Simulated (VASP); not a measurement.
# How long does r²SCAN take for ZrB6?

The system is a crystal of composition ZrB6. A run at the r²SCAN level (7 atoms, 9×9×9 k mesh) needed 98 s in VASP, with 1 MPI rank on an AMD EPYC 7R13 (Zen 3).

Starting cell: 7 atoms, space group Pm-3m, edges of 4.004 Å, angles of 90°, 9.17 Å³ per atom. Relaxation of cell and atoms, computed with VASP 6.6.1. Settings: plane waves to 600 eV with PAW (B, Zr_sv); a 4×4×4 k mesh; no spin polarisation. PBE took 75 s with 1 MPI rank on an AMD EPYC 7R13 (Zen 3). Result: relaxed volume 9.49 Å³/atom, no gap.

Another cell: 7 atoms, space group Pm-3m, edges of 3.819 Å, angles of 90°, 7.96 Å³ per atom. Single point with forces and stress, run with VASP 6.6.1. Settings: plane waves to 520 eV with PAW (B, Zr_sv); a 9×9×9 k mesh; no spin polarisation. r²SCAN took 98 s with 1 MPI rank on an AMD EPYC 7R13 (Zen 3). Result: no gap, pressure 43.6 GPa, largest force 0.536 eV/Å.

The forces show that the atoms are well away from equilibrium. The time of r²SCAN includes a first step with PBE, which took 24 s.

Each step of the r²SCAN run was launched with `mpirun -np 1 vasp_std > vasp.out`.

Each time is the wall time of a single run on a shared host, where other jobs can slow it. Results belong to these settings; their convergence is not shown here.
